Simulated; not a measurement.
# What PBE and PBE0 cost for AlSiH5F

AlSiH5F has 8 atoms, and is taken here as neutral and with spin multiplicity 2. A geometry optimisation at the PBE0-D4/6-31G* level (63 basis functions) needed 55 s, on 1 thread of an Arm Neoverse V2. Every run below took under a minute.

Neighbour distances at the start: Si–F 1.61 Å, Si–H 1.48 to 1.49 Å, Al–H 1.61 Å. No bond of normal length joins AlH2 and SiH3F, which come within 2.88 Å. Geometry optimisation, computed with an electronic-structure code. Settings: 6-31G* (63 functions); unrestricted. PBE0-D4 took 55 s on 1 thread of an Arm Neoverse V2. Result: energy −634.37655 hartree, dipole 3.89 D.

Neighbour distances at the start: Si–F 1.62 Å, Si–H 1.50 Å, Al–H 1.62 Å. No bond of normal length joins AlH2 and SiH3F, which come within 2.88 Å. Geometry optimisation, computed with an electronic-structure code. Settings: 6-31G* (63 functions); unrestricted. PBE took 18 s on 1 thread of an Arm Neoverse V2. Result: energy −634.30750 hartree, dipole 4.49 D.

The PBE0-D4 run was launched with `dft run input.yaml --threads 1 --pin off --max-ram 2048MiB --backend cpu --events-out ev --progress --plain --runs-dir out`.

Each time is the wall time of a single run on a shared host, where other jobs can slow it. The program was a development build of December 2026, and later builds may differ in speed. Unless noted, its times include a search for a lower state from other starts. The results hold for the settings shown, and need not be converged.
